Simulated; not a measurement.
How long does B3LYP take for Si2NH9O3?

Si2NH9O3 has 15 atoms, and is taken here as neutral and with spin multiplicity 1. A geometry optimisation at the B3LYP-D4/def2-SVP level (137 basis functions) finished in 28 s, on 4 threads of an Arm Neoverse V2. Every run below took under a minute.

Neighbour distances at the start include: Si–O 1.67 Å, Si–N 1.79 Å, Si–H 1.47 to 1.50 Å, O–H 0.96 to 0.99 Å. No bond of normal length joins SiNH5O2 and SiH4O, which come within 2.25 Å. Geometry optimisation, computed with an electronic-structure code. Settings: def2-SVP (137 functions). B3LYP-D4 took 28 s on 4 threads of an Arm Neoverse V2. Result: energy −864.63552 hartree, dipole 4.10 D.

Neighbour distances at the start include: Si–O 1.68 to 1.70 Å, Si–N 1.73 Å, Si–H 1.48 to 1.51 Å, O–H 0.97 to 0.99 Å. No bond of normal length joins SiNH5O2 and SiH4O, which come within 1.86 Å. Geometry optimisation, computed with an electronic-structure code. Settings: def2-SVP (137 functions). PBE took 23 s on 4 threads of an Arm Neoverse V2. Result: energy −863.94144 hartree, dipole 1.16 D.

The B3LYP-D4 run was launched with:
    dft run input.yaml --threads 4 --pin off --max-ram 5120MiB --backend cpu --events-out ev --progress --plain --runs-dir out

Times are wall-clock times, each measured once on a host shared with other jobs, which makes it rough. The program was a development build of December 2026, and later builds may differ in speed. Unless noted, its times include a search for a lower state from other starts. The results hold for the settings shown, and need not be converged.
